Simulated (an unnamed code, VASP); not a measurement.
# Ga13Al3As3P13: PBEsol and HSE06

The system is a periodic cell of composition Ga13Al3As3P13. A run at the HSE06 level (64 atoms, 1×1×1 k mesh) finished in 20 s in the unnamed code, on one NVIDIA GB200 GPU and 8 threads of an Arm Neoverse V2.

Cell: 64 atoms, space group P1, edges of 10.970 Å, angles of 90°, 20.63 Å³ per atom. Single point with forces, populations and analysis of states, computed with the unnamed code. Settings: plane waves to 420 eV with PAW; a 1×1×1 k mesh; no spin polarisation. HSE06 took 20 s on one NVIDIA GB200 GPU and 8 threads of an Arm Neoverse V2. Result: gap 2.16 eV, largest force 0.107 eV/Å.

The cell is the same as above. Single point with forces and stress, run with VASP 6.6.1. Settings: plane waves to 520 eV with PAW (Al, As, Ga_d, P); a 1×1×1 shifted k mesh; no spin polarisation; symmetry off; PBEsol. Result: gap 1.85 eV, pressure 0.0 GPa, largest force 0.043 eV/Å.

The HSE06 run was launched with `dft run in.yaml --threads 8 --pin off --max-ram 118750MiB --runs-dir r --events-out ev --progress --plain --backend cuda --devices 0, --max-vram 170GiB`.

Each time is the wall time of a single run on a shared host, where other jobs can slow it. Other jobs may have used the GPU too. The times of the unnamed code are those of a development build of December 2026. Gaps are read on the k mesh, which can miss the band edges. Results belong to these settings; their convergence is not shown here.
